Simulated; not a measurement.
# Ba3SrTe4 at 2 levels of theory: results, times and hardware

The system is a crystal of composition Ba3SrTe4. A run at the r²SCAN level (8 atoms, 6×6×6 k mesh) took 61 s, on 2 threads of an Arm Neoverse V1.

Cell: 8 atoms, space group I4/mmm, edges of 8.545 Å, angles of 131.7°, 131.7° and 70.6°, 42.53 Å³ per atom. Single points with forces, stress and bands on a path, run with an electronic-structure code. Settings: a 6×6×6 k mesh; no spin polarisation. Hardware for each run: 2 threads of an Arm Neoverse V1.

| Method | Basis | Gap (eV) | Pressure (GPa) | Largest force (eV/Å) | Wall time |
| --- | --- | --- | --- | --- | --- |
| PBE | PAW, 420 eV | 1.68 | 0.1 | 0.006 | 27 s |
| r²SCAN | PAW, 500 eV | 2.04 | 0.0 | 0.000 | 61 s |

No ratio is drawn from the two times, since the runs differ in settings.

The r²SCAN run was launched with `dft run input.yaml --threads 2 --pin off --max-ram 3686MiB --backend cpu --events-out ev --progress --plain --runs-dir out`.

Each time is the wall time of a single run on a host shared with other jobs, which makes it rough. The times of the program are those of a development build of December 2026. Gaps are read on the k mesh, which can miss the band edges. Results belong to these settings; their convergence is not shown here.
